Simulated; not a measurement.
# CH5F3GaN: results and run times by method

CH5F3GaN (SMILES C[NH2+][Ga-]([F])([F])[F]) has 11 atoms, and is taken here as neutral and with spin multiplicity 3, which need not be its ground state. A run at the PBE0/def2-SVPD level (187 basis functions) needed 30 s, on 2 threads of an Arm Neoverse V2. Every run below took under a minute.

Neighbour distances include: Ga–F 1.75 to 1.76 Å, Ga–N 2.04 Å, C–N 1.47 Å, N–H 1.02 Å. Single point, computed with an electronic-structure code. Settings: def2-SVPD (187 functions); unrestricted. PBE0 took 30 s on 2 threads of an Arm Neoverse V2. Result: energy −2318.96861 hartree.

Another geometry was used too. Neighbour distances include: Ga–F 1.74 Å, Ga–N 2.10 Å, C–N 1.47 Å, N–H 1.02 Å. Single point, run with an electronic-structure code. Settings: def2-SVP (127 functions); unrestricted; no search from other starts. r²SCAN-D4 took 6.6 s on 2 threads of an Arm Neoverse V2. Result: energy −2319.40451 hartree.

The PBE0/def2-SVPD run was launched with `dft run input.yaml --threads 2 --pin off --max-ram 6090MiB --events-out events.jsonl --progress --plain --runs-dir runs`.

Times are wall-clock times, each measured once on a host shared with other jobs, which makes it rough. The times of the program are those of a development build of December 2026. Unless noted, its times include a search for a lower state from other starts. The results hold for the settings shown, and need not be converged.
